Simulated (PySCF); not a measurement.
# C6H4Br2 at 2 levels of theory: results, times and hardware

C6H4Br2 (SMILES Brc1ccc(Br)cc1) has 12 atoms, and is taken here as neutral and with spin multiplicity 1. A TDDFT calculation at the B3LYP/def2-SVPD level (234 basis functions) needed 31 s in PySCF, on 1 thread of an Intel Xeon 6975P-C (Granite Rapids). Every run below took under a minute.

Neighbour distances: C–Br 1.88 Å, C–C 1.39 Å, C–H 1.09 Å. TDDFT calculation with polarisability, computed with PySCF 2.14.0 (with in-house routines). Settings: def2-SVPD (234 functions); density fitting; continuum solvent, chloroform. B3LYP (6 singlets) took 31 s on 1 thread of an Intel Xeon 6975P-C (Granite Rapids). Result: lowest singlet excitation 4.86 eV, HOMO–LUMO gap 5.68 eV.

Another geometry was used too. Neighbour distances: C–Br 1.83 Å, C–C 1.37 to 1.42 Å, C–H 1.09 Å. Single point, run with PySCF 2.14.0 (with in-house routines). Settings: ma-def2-TZVP (338 functions); density fitting. ωB97X-D3(BJ) took 42 s on 1 thread of an Arm Neoverse V1. Result: energy −5379.37155 hartree, HOMO–LUMO gap 9.57 eV.

Times are wall-clock times, each measured once on a shared host, where other jobs can slow it. Results belong to these settings; their convergence is not shown here.
